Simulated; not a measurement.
# BaO: results and run times by method

The system is a crystal of composition BaO. A run at the G₀W₀@PBE level (4 atoms, 6×6×2 k mesh) took 30 min, on 2 threads of an Arm Neoverse V2.

Cell: 4 atoms, space group P6_3/mmc, edges of 4.538, 4.538 and 5.577 Å, angles of 90°, 90° and 120°, 24.87 Å³ per atom. Single points, run with an electronic-structure code. Settings: no spin polarisation.

| Method | Basis | k mesh | Gap (eV) | Pressure (GPa) | Wall time | Hardware | Notes |
| --- | --- | --- | --- | --- | --- | --- | --- |
| PBE | PAW, 420 eV | 6×6×6 | 2.28 | 0.8 | 4.1 s | 2 threads, Arm Neoverse V1 | also forces, stress and bands on a path |
| r²SCAN | PAW, 500 eV | 6×6×4 | 2.53 | 0.0 | 6.6 s | 2 threads, Arm Neoverse V1 | also forces and stress |
| HSE06 | PAW, 420 eV | 6×6×4 | 3.48 | −0.5 | 96 s | 4 threads, Arm Neoverse V1 | also forces, stress, bands on a path and fields on a grid |
| PBE0 | PAW, 420 eV | 6×6×4 | 4.20 | −0.5 | 5.7 min | 2 threads, AMD EPYC (Zen 3) | also forces, stress, bands on a path and fields on a grid |
| G₀W₀@HSE06 | PAW, 420 eV | 6×6×2 | 3.75 | – | 9.5 min | 2 threads, Arm Neoverse V2 | 374 empty bands; screening to 140 eV; contour deformation |
| G₀W₀@PBE | PAW, 420 eV | 6×6×2 | 3.31 | – | 30 min | 2 threads, Arm Neoverse V2 | 687 empty bands; screening to 210 eV; contour deformation |

No ratio to PBE is drawn for the higher levels, since the runs differ in hardware or settings. The 3.75 eV of G₀W₀@HSE06 is a quasiparticle gap; its starting point has 3.46 eV.

Starting cell: 4 atoms, space group P6_3mc, edges of 4.329, 4.329 and 6.488 Å, angles of 90°, 90° and 120°, 26.33 Å³ per atom. Relaxations of cell and atoms, computed with an electronic-structure code. Settings: a 6×6×4 k mesh; no spin polarisation. Each run used 2 threads of an AMD EPYC (Zen 3).

| Method | Basis | Relaxed volume (Å³/atom) | Gap (eV) | Wall time |
| --- | --- | --- | --- | --- |
| LDA | PAW, 420 eV | 23.39 | 2.01 | 77 s |
| r²SCAN | PAW, 500 eV | 24.87 | 2.53 | 73 s |

No cost ratio is given, since the runs differ in settings.

The G₀W₀@PBE run was launched with `dft run input.yaml --threads 2 --pin off --max-ram 3686MiB --backend cpu --events-out ev --progress --plain --runs-dir out`.

Each time is the wall time of a single run on a host shared with other jobs, which makes it rough. The times of the program are those of a development build of December 2026. Gaps are read on the k mesh, which can miss the band edges. The results hold for the settings shown, and need not be converged.
